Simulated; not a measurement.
# How long does r²SCAN take for BSnSiH6Cl?

BSnSiH6Cl has 10 atoms, and is taken here as neutral and with spin multiplicity 1. A run at the r²SCAN-D4/def2-SVP level (106 basis functions) finished in 2.2 s, on 2 threads of an AMD EPYC 7R43 (Zen 3). Every run below took under ten seconds.

Neighbour distances include: B–Sn 2.35 Å, Si–Cl 2.00 Å, Sn–H 1.81 Å, Si–H 1.46 to 1.49 Å. No bond of normal length joins BSnH3 and SiH3Cl, which come within 1.74 Å. Single points, computed with an electronic-structure code. Hardware for each run: 2 threads of an AMD EPYC 7R43 (Zen 3).
- r²SCAN-D4 (def2-SVP, 106 functions; no search from other starts; core potential): 2.2 s; energy −992.14475 hartree, HOMO–LUMO gap 1.99 eV
- HF (STO-3G, 56 functions): 0.91 s; energy −6731.27663 hartree

No ratio is drawn from the two times, since the runs differ in settings.

The r²SCAN-D4/def2-SVP run was launched with `dft run input.yaml --threads 2 --pin off --max-ram 4350MiB --events-out events.jsonl --progress --plain --runs-dir runs`.

Each time is the wall time of a single run on a host shared with other jobs, which makes it rough. The program was a development build of December 2026, and later builds may differ in speed. Unless noted, its times include a search for a lower state from other starts. The results hold for the settings shown, and need not be converged.
